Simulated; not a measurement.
# The cost of calculations on WCl5F

WCl5F has 7 atoms, and is taken here with a charge of −1 and with spin multiplicity 2. A run at the PBE0/def2-SVPD level (193 basis functions) took 19 s, on 2 threads of an Arm Neoverse V2. Every run below took under five minutes.

Neighbour distances: W–Cl 2.28 to 2.29 Å, W–F 1.86 Å. Single point, computed with an electronic-structure code. Settings: def2-SVPD (193 functions); unrestricted; no search from other starts; core potential. PBE0 took 19 s on 2 threads of an Arm Neoverse V2. Result: energy −2466.68856 hartree.

Another geometry was used too. Neighbour distances: W–Cl 2.27 to 2.28 Å, W–F 1.85 Å. Single point with forces, run with an electronic-structure code. Settings: def2-SVPD (193 functions); unrestricted; core potential. wPBEh took 2.0 min on 4 threads of an Arm Neoverse V2. Result: energy −2466.78905 hartree.

The PBE0 run was launched with `dft run input.yaml --threads 2 --pin off --max-ram 6090MiB --events-out events.jsonl --progress --plain --runs-dir runs`.

Times are wall-clock times, each measured once on a shared host, where other jobs can slow it. The program was a development build of December 2026, and later builds may differ in speed. Unless noted, its times include a search for a lower state from other starts. Results belong to these settings; their convergence is not shown here.
